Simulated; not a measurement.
# CH4B2Br: results and run times by method

CH4B2Br (SMILES [BH2-]=CBBr) has 8 atoms, and is taken here with a charge of −1 and with spin multiplicity 1. A run at the CCSD(T)/def2-SVPD level (133 basis functions) took 63 s, on 2 threads of an AMD EPYC (Zen 3). Every run below took under five minutes.

Neighbour distances: B–Br 2.02 Å, B–C 1.47 to 1.49 Å, C–H 1.10 Å, B–H 1.22 to 1.23 Å. Single points, computed with an electronic-structure code. Hardware for each run: 2 threads of an AMD EPYC (Zen 3).

| Method | Basis | Energy (hartree) | Correlation energy (hartree) | HOMO–LUMO gap (eV) | Wall time | Notes |
| --- | --- | --- | --- | --- | --- | --- |
| PBE0 | def2-TZVPD (204 functions) | −2664.04557 | – | 4.97 | 20 s | also forces |
| MP2 | def2-TZVPPD (236 functions) | −2662.73050 | −0.66854 | – | 21 s | 12 frozen orbitals |
| CCSD(T) | def2-SVPD (133 functions) | −2662.28467 | −0.62896 | – | 63 s | 12 frozen orbitals |

No ratio to PBE0/def2-TZVPD is drawn for MP2/def2-TZVPPD or CCSD(T)/def2-SVPD, since the runs differ in settings.

Another geometry was used too. Neighbour distances: B–Br 1.97 Å, B–C 1.46 to 1.49 Å, C–H 1.10 Å, B–H 1.19 to 1.20 Å. Single point, run with an electronic-structure code. Settings: def2-SVPD (133 functions); no search from other starts. r²SCAN-D4 took 5.7 s on 2 threads of an AMD EPYC (Zen 3). Result: energy −2663.99578 hartree.

The CCSD(T)/def2-SVPD run was launched with `dft run input.yaml --threads 2 --pin off --max-ram 4350MiB --events-out events.jsonl --progress --plain --runs-dir runs`.

Times are wall-clock times, each measured once on a shared host, where other jobs can slow it. The times of the program are those of a development build of December 2026. Unless noted, its times include a search for a lower state from other starts. The results hold for the settings shown, and need not be converged.
